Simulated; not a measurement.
# Timings for C3H3N3O: r²SCAN, CCSD(T) and more

C3H3N3O (SMILES O=Cc1nnc[nH]1) has 10 atoms, and is taken here as neutral and with spin multiplicity 1. A run at the CCSD(T)/def2-SVP level (113 basis functions) took 15 s, on 2 threads of an Arm Neoverse V2. Every run below took under a minute.

Neighbour distances include: C–O 1.21 Å, N–N 1.35 Å, C–N 1.32 to 1.36 Å, C–C 1.46 Å. Single points, run with an electronic-structure code. Hardware for each run: 2 threads of an Arm Neoverse V2.
- MP2 (def2-TZVPP, 259 functions; 7 frozen orbitals): 6.6 s; energy −354.94880 hartree, correlation energy −1.28729 hartree
- CCSD(T) (def2-SVP, 113 functions; 7 frozen orbitals): 15 s; energy −354.35902 hartree, correlation energy −1.11058 hartree

No cost ratio is given, since the runs differ in settings.

Another geometry was used too. Neighbour distances include: C–O 1.21 Å, N–N 1.32 Å, C–N 1.31 to 1.37 Å, C–C 1.45 Å. Single point, run with an electronic-structure code. Settings: def2-SVP (113 functions); no search from other starts. r²SCAN-D4 took 1.6 s on 2 threads of an Arm Neoverse V2. Result: energy −355.11600 hartree.

The CCSD(T)/def2-SVP run was launched with `dft run input.yaml --threads 2 --pin off --max-ram 4350MiB --events-out events.jsonl --progress --plain --runs-dir runs`.

Each time is the wall time of a single run on a shared host, where other jobs can slow it. The times of the program are those of a development build of December 2026. Unless noted, its times include a search for a lower state from other starts. Results belong to these settings; their convergence is not shown here.
